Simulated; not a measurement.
# Timings for CLiOSb: PBE0 and CCSD(T)

CLiOSb has 4 atoms, and is taken here as neutral and with spin multiplicity 1. A run at the CCSD(T)/def2-TZVPP level (131 basis functions) finished in 45 s, on 1 thread of an Arm Neoverse V1. Every run below took under a minute.

Neighbour distances include: C–Sb 1.97 Å, Li–Sb 2.89 Å, C–O 1.21 Å, Li–O 1.94 Å. Single points, run with an electronic-structure code. Settings: core potential. Hardware for each run: 1 thread of an Arm Neoverse V1.
- PBE0 (def2-TZVPD, 150 functions; also forces): 6.0 s; energy −361.02527 hartree, HOMO–LUMO gap 3.64 eV, dipole 5.42 D
- CCSD(T) (def2-TZVPP, 131 functions; 6 frozen orbitals): 45 s; energy −360.28057 hartree, correlation energy −0.79827 hartree

No cost ratio is given, since the runs differ in settings.

The CCSD(T)/def2-TZVPP run was launched with `dft run input.yaml --threads 1 --pin off --max-ram 2610MiB --events-out events.jsonl --progress --plain --runs-dir runs`.

Each time is the wall time of a single run on a shared host, where other jobs can slow it. The program was a development build of December 2026, and later builds may differ in speed. Unless noted, its times include a search for a lower state from other starts. Results belong to these settings; their convergence is not shown here.
